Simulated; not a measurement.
# CoSi4 at 2 levels of theory: results, times and hardware

The system is a crystal of composition CoSi4. A run at the r²SCAN level (5 atoms, 8×8×14 k mesh) needed 3.0 min, on 1 thread of an Arm Neoverse N1.

Cell: 5 atoms, space group P4/mmm, edges of 5.164, 5.164 and 2.644 Å, angles of 90°, 14.10 Å³ per atom. Single points with forces, stress, bands on a path, DOS, Bader charges and populations, computed with an electronic-structure code. Settings: an 8×8×14 k mesh; no spin polarisation. Each one ran with 1 thread of an Arm Neoverse N1.
- PBE (plane waves to 420 eV with PAW): 1.7 min; no gap, pressure 0.0 GPa, largest force 0.000 eV/Å
- r²SCAN (plane waves to 500 eV with PAW; also fields on a grid): 3.0 min; no gap, pressure −2.7 GPa, largest force 0.122 eV/Å

No cost ratio is given, since the runs differ in settings.

The r²SCAN run was launched with `dft run input.yaml --threads 1 --pin off --max-ram 2560MiB --backend cpu --events-out ev --progress --plain --runs-dir out`.

Each time is the wall time of a single run on a host shared with other jobs, which makes it rough. The program was a development build of December 2026, and later builds may differ in speed. Results belong to these settings; their convergence is not shown here.
